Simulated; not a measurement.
What HF and r²SCAN cost for GeF4

GeF4 has 5 atoms, and is taken here as neutral and with spin multiplicity 1. A run at the r²SCAN-D4/def2-SVP level (88 basis functions) finished in 2.3 s, on 1 thread of an Arm Neoverse V1.

Neighbour distances: Ge–F 1.83 Å. No bond of normal length joins GeF2, F and F, which come within 1.72 Å. Single points, computed with an electronic-structure code. Hardware for each run: 1 thread of an Arm Neoverse V1.

Method     Basis                    Energy (hartree)  Wall time  Notes
r²SCAN-D4  def2-SVP (88 functions)  −2475.50838       2.3 s      no search from other starts
HF         STO-3G (38 functions)    −2443.63266       0.32 s

No cost ratio is given, since the runs differ in settings.

The r²SCAN-D4/def2-SVP run was launched with:
    dft run input.yaml --threads 1 --pin off --max-ram 2610MiB --events-out events.jsonl --progress --plain --runs-dir runs

Each time is the wall time of a single run on a shared host, where other jobs can slow it. The times of the program are those of a development build of December 2026. Unless noted, its times include a search for a lower state from other starts. The results hold for the settings shown, and need not be converged.
